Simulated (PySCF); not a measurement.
# How long does PBE0 take for C4H4FN3S?

C4H4FN3S (SMILES CN=Cc1nc(F)ns1) has 13 atoms, and is taken here as neutral and with spin multiplicity 1. An NMR calculation at the PBE0/6-31++G** level (190 basis functions) took 24 s in PySCF, on 1 thread of an Arm Neoverse V1. Every run below took under a minute.

Neighbour distances include: N–S 1.62 Å, C–S 1.75 Å, C–F 1.31 Å, C–N 1.26 to 1.43 Å. NMR calculations, computed with PySCF 2.14.0 (with in-house routines). Settings: 6-31++G** (190 functions); density fitting. Hardware for each run: 1 thread of an Arm Neoverse V1.
- PBE0 (continuum solvent, dichloromethane): 24 s; mean C shielding 60.7 ppm, mean H shielding 26.57 ppm, HOMO–LUMO gap 5.10 eV
- ωB97X-D (also field gradients): 35 s; mean C shielding 60.9 ppm, mean H shielding 26.91 ppm, HOMO–LUMO gap 8.51 eV

No cost ratio is given, since the runs differ in settings.

Times are wall-clock times, each measured once on a host shared with other jobs, which makes it rough. The results hold for the settings shown, and need not be converged.
